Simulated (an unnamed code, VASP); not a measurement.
How long does r²SCAN take for CrFeB2?

The system is a crystal of composition CrFeB2. A run at the r²SCAN level (16 atoms, 2×2×2 k mesh) took 14 min in VASP, with 1 MPI rank on an AMD EPYC (Zen 5).

Cell: 8 atoms, space group Pmc2_1, edges of 2.938, 4.113 and 5.491 Å, angles of 90°, 8.29 Å³ per atom. Single point with forces, stress, Bader charges, populations and fields on a grid, computed with the unnamed code. Settings: plane waves to 420 eV with PAW; a 12×8×6 k mesh; spin-polarised; PBE. Result: no gap, pressure −1.6 GPa, largest force 0.061 eV/Å, net moment 4.10 μB.

Another cell: 16 atoms, space group P1, edges of 5.217, 5.217 and 5.669 Å, angles of 90°, 90° and 71.1°, 9.12 Å³ per atom. Single point with forces and stress, run with VASP 6.6.1. Settings: plane waves to 580 eV with PAW (B, Cr_pv, Fe); a 2×2×2 k mesh; no spin polarisation. r²SCAN took 14 min with 1 MPI rank on an AMD EPYC (Zen 5). Result: no gap, pressure −7.0 GPa, largest force 7.821 eV/Å.

The forces show that the atoms are well away from equilibrium. The time of r²SCAN includes a first step with PBE, which took 2.6 min.

Each step of the r²SCAN run was launched with:
    mpirun -np 1 vasp_std > vasp.out

Each time is the wall time of a single run on a shared host, where other jobs can slow it. The 2×2×2 mesh is coarse, and a denser one would cost more. Results belong to these settings; their convergence is not shown here.
